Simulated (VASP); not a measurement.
# Tl at 2 levels of theory: results, times and hardware

The system is a crystal of composition Tl. A relaxation of cell and atoms at the r²SCAN level (2 atoms, 7×7×7 k mesh) finished in 4.0 min in VASP, with 1 MPI rank on an Intel Xeon (Emerald Rapids). Every run below took under five minutes.

Starting cell: 2 atoms, space group Fd-3m, edges of 4.716 Å, angles of 60°, 37.09 Å³ per atom. Relaxations of cell and atoms, run with VASP 6.6.1. Settings: a 7×7×7 k mesh; no spin polarisation.
- PBEsol (plane waves to 600 eV with PAW (Tl_d)): 2.2 min with 1 MPI rank on an Intel Xeon Platinum 8259CL (Cascade Lake); relaxed volume 40.72 Å³/atom, no gap
- r²SCAN (plane waves to 550 eV with PAW (Tl_d)): 4.0 min with 1 MPI rank on an Intel Xeon (Emerald Rapids); relaxed volume 42.02 Å³/atom, no gap

No ratio is drawn from the two times, since the runs differ in hardware and settings. The time of r²SCAN includes a first relaxation with PBE, which took 42 s.

Each step of the r²SCAN run was launched with `mpirun -np 1 vasp_std > vasp.out`.

Times are wall-clock times, each measured once on a host shared with other jobs, which makes it rough. Results belong to these settings; their convergence is not shown here.
